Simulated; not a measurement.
# Al10Sb9Cl3: results and run times by method

Al10Sb9Cl3 has 22 atoms, and is taken here with a charge of +1 and with spin multiplicity 2. A run at the B3LYP-D4/def2-SVP level (468 basis functions) needed 20 s, on one NVIDIA H100 GPU and 2 threads of an AMD EPYC 7R13 (Zen 3), building on an earlier run. Every run below took under a minute.

Neighbour distances: Sb–Sb 2.90 to 2.92 Å, Al–Sb 2.63 to 3.08 Å, Al–Cl 2.14 to 2.15 Å, Al–Al 2.51 to 3.02 Å. Single points, run with an electronic-structure code. Settings: def2-SVP (468 functions); unrestricted; no search from other starts; density fitting; core potential. Hardware for each run: one NVIDIA H100 GPU and 2 threads of an AMD EPYC 7R13 (Zen 3).
- PBE-D4 (started from an earlier run): 14 s; energy −5964.85347 hartree
- B3LYP-D4 (started from an earlier run): 20 s; energy −5967.64928 hartree
- PBE0-D4: 21 s; energy −5965.26619 hartree

No ratio to PBE-D4 is drawn for B3LYP-D4 or PBE0-D4, because of different settings or a start from an earlier run.

The B3LYP-D4 run was launched with `dft run in.yaml --threads 2 --pin off --events-out ev --progress --plain --max-ram 32768MiB --backend cuda --devices 0, --max-vram 18GiB`.

Times are wall-clock times, each measured once on a host shared with other jobs, which makes it rough. Other jobs may have used the GPU too. The times of the program are those of a development build of December 2026. Results belong to these settings; their convergence is not shown here.
